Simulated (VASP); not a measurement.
# How long does r²SCAN take for ThSe?

The system is a crystal of composition ThSe. A run at the r²SCAN level (2 atoms, 8×8×8 k mesh) took 2.5 min in VASP, with 1 MPI rank on an Intel Xeon Platinum 8488C (Sapphire Rapids).

Cell: 2 atoms, space group Fm-3m, edges of 4.146 Å, angles of 60°, 25.19 Å³ per atom. Single points, computed with VASP 6.6.1. Settings: an 8×8×8 k mesh; no spin polarisation. Each one ran with 1 MPI rank on an Intel Xeon Platinum 8488C (Sapphire Rapids).

| Method | Basis | Gap (eV) | Pressure (GPa) | Wall time |
| --- | --- | --- | --- | --- |
| LDA | PAW (Se, Th), 500 eV | none | −0.8 | 22 s |
| PBE | PAW (Se, Th), 500 eV | none | 4.7 | 22 s |
| r²SCAN | PAW (Se, Th), 800 eV | none | 4.9 | 2.5 min |

No ratio to PBE is drawn for r²SCAN, since the runs differ in settings. The time of r²SCAN includes a first step with PBE, which took 43 s.

Each step of the r²SCAN run was launched with `mpirun -np 1 vasp_std > vasp.out`.

Each time is the wall time of a single run on a shared host, where other jobs can slow it. Results belong to these settings; their convergence is not shown here.
